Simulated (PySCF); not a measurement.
# The cost of calculations on C6H7S

C6H7S (SMILES Cc1cccc[s+]1) has 14 atoms, and is taken here with a charge of +1 and with spin multiplicity 1. An NMR calculation at the PBE0/pcSseg-1 level (161 basis functions) needed 30 s in PySCF, on 1 thread of an Intel Xeon Platinum 8259CL (Cascade Lake). Every run below took under a minute.

Neighbour distances: C–S 1.70 to 1.71 Å, C–C 1.37 to 1.48 Å, C–H 1.08 to 1.09 Å. NMR calculations with field gradients, run with PySCF 2.14.0 (with in-house routines). Settings: density fitting. Hardware for each run: 1 thread of an Intel Xeon Platinum 8259CL (Cascade Lake).
- HCTH407 (STO-3G, 46 functions; also a triplet excitation): 12 s; mean C shielding 124.1 ppm, mean H shielding 26.11 ppm, HOMO–LUMO gap 4.21 eV
- PBE0 (pcSseg-1, 161 functions): 30 s; mean C shielding 48.6 ppm, mean H shielding 24.87 ppm, HOMO–LUMO gap 5.46 eV
- X3LYP (pcSseg-1, 161 functions; continuum solvent, methanol): 55 s; mean C shielding 42.5 ppm, mean H shielding 25.04 ppm, HOMO–LUMO gap 5.21 eV

No ratio to HCTH407/STO-3G is drawn for PBE0/pcSseg-1 or X3LYP/pcSseg-1, since the runs differ in settings.

Each time is the wall time of a single run on a shared host, where other jobs can slow it. The results hold for the settings shown, and need not be converged.
